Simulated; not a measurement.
# Timings for BiH3IF: PBE0 and MP2

BiH3IF has 6 atoms, and is taken here as neutral and with spin multiplicity 1. A run at the MP2/def2-SVPD level took 16 s, on 1 thread of an Arm Neoverse N1. Every run below took under a minute.

Neighbour distances: Bi–I 2.84 Å, Bi–H 1.80 Å, F–H 0.92 Å. No bond of normal length joins BiH2I and HF, which come within 3.33 Å. Single point with forces, computed with an electronic-structure code. Settings: def2-SVPD; core potential. PBE0-D4 took 3.5 s on 1 thread of an Intel Xeon 6975P-C (Granite Rapids). Result: energy −613.84667 hartree, dipole 2.76 D.

Another geometry was used too. Neighbour distances: Bi–I 2.85 Å, Bi–H 1.78 Å, F–H 0.92 Å. No bond of normal length joins BiH2I and HF, which come within 2.80 Å. Single point with forces, run with an electronic-structure code. Settings: def2-SVPD; core potential. MP2 took 16 s on 1 thread of an Arm Neoverse N1. Result: energy −611.79912 hartree, correlation energy −0.47576 hartree.

The MP2 run was launched with `dft run input.yaml --threads 1 --pin off --max-ram 2560MiB --backend cpu --events-out ev --progress --plain --runs-dir out`.

Times are wall-clock times, each measured once on a shared host, where other jobs can slow it. The program was a development build of December 2026, and later builds may differ in speed. Unless noted, its times include a search for a lower state from other starts. The results hold for the settings shown, and need not be converged.
